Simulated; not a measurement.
How long does CCSD(T) take for HfNH2BrClF?

HfNH2BrClF (SMILES [NH2][Hf]([F])([Cl])[Br]) has 7 atoms, and is taken here as neutral and with spin multiplicity 1. A run at the CCSD(T)/def2-TZVPP level (236 basis functions) finished in 5.8 min, on 4 threads of an Arm Neoverse V1. Every run below took under ten minutes.

Neighbour distances include: Hf–Br 2.51 Å, Hf–Cl 2.35 Å, Hf–F 1.89 Å, Hf–N 2.00 Å. Single points, run with an electronic-structure code. Settings: core potential. Each run used 4 threads of an Arm Neoverse V1.

Method     Basis                       Energy (hartree)  Correlation energy (hartree)  HOMO–LUMO gap (eV)  Dipole (D)  Wall time  Notes
BLYP-D4    def2-TZVPP (236 functions)  −3238.55484       –                             4.61                –           2.9 s
revPBE-D4  def2-TZVPP (236 functions)  −3238.26652       –                             4.66                –           2.9 s
B97M-V     def2-TZVPP (236 functions)  −3237.94690       –                             5.26                –           14 s
r²SCAN-D4  def2-TZVPP (236 functions)  −3238.47759       –                             5.17                2.80        8.0 s      also forces
HSE06-D4   def2-TZVPP (236 functions)  −3237.93605       –                             6.07                –           5.5 s
LC-ωPBE    def2-TZVPP (236 functions)  −3238.01263       –                             11.91               –           3.7 s
PBE0-D4    def2-TZVPP (236 functions)  −3237.94741       –                             6.85                –           4.3 s
PBE-QIDH   def2-TZVPP (236 functions)  −3237.45388       –                             –                   –           8.0 s      16 frozen orbitals
MP2        def2-QZVPP (414 functions)  −3236.58828       −1.67099                      –                   –           19 s       16 frozen orbitals
RPA@PBE    def2-TZVPP (236 functions)  −3236.65028       −1.88356                      –                   –           7.0 s      16 frozen orbitals
CCSD(T)    def2-TZVPP (236 functions)  −3236.15900       −1.31164                      –                   –           5.8 min    16 frozen orbitals

With matching settings and hardware, PBE-QIDH/def2-TZVPP took about 2.8 times as long as BLYP-D4/def2-TZVPP, RPA@PBE/def2-TZVPP about 2.4 times and CCSD(T)/def2-TZVPP about 120 times. No ratio to BLYP-D4/def2-TZVPP is drawn for r²SCAN-D4/def2-TZVPP or MP2/def2-QZVPP, since the runs differ in settings.

The CCSD(T)/def2-TZVPP run was launched with:
    dft run in.yaml --threads 4 --pin off --events-out ev --progress --plain --max-ram 10444MiB

Times are wall-clock times, each measured once on a shared host, where other jobs can slow it. The times of the program are those of a development build of December 2026. Unless noted, its times include a search for a lower state from other starts. Results belong to these settings; their convergence is not shown here.
